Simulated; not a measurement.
# How long does RPA@PBE take for NaCu6?

NaCu6 has 7 atoms, and is taken here with a charge of −1 and with spin multiplicity 1. A run at the RPA@PBE/def2-TZVPD level (323 basis functions) needed 39 s, on 4 threads of an Arm Neoverse V2, building on an earlier run. Every run below took under a minute.

Neighbour distances: Cu–Cu 2.41 to 2.42 Å, Na–Cu 2.84 to 3.29 Å. Single points, computed with an electronic-structure code. Settings: def2-TZVPD (323 functions); no search from other starts; started from an earlier run. Hardware for each run: 4 threads of an Arm Neoverse V2.

| Method | Energy (hartree) | Correlation energy (hartree) | HOMO–LUMO gap (eV) | Wall time | Notes |
| --- | --- | --- | --- | --- | --- |
| PBE-D4 | −10004.15538 | – | 1.20 | 15 s | also forces |
| r²SCAN-D4 | −10005.57762 | – | 1.34 | 30 s |  |
| HF | −9995.49213 | – | 3.63 | 23 s |  |
| BHLYP-D4 | −10005.24549 | – | 2.87 | 34 s |  |
| PBE0-D4 | −10004.08896 | – | 2.24 | 36 s |  |
| RPA@PBE | −9998.80465 | −3.64244 | – | 39 s | 55 frozen orbitals |

No ratio to PBE-D4 is drawn for the higher levels, since the runs differ in settings.

The RPA@PBE run was launched with `dft run in.yaml --threads 4 --pin off --events-out ev --progress --plain --max-ram 4787MiB`.

Times are wall-clock times, each measured once on a shared host, where other jobs can slow it. The times of the program are those of a development build of December 2026. Results belong to these settings; their convergence is not shown here.
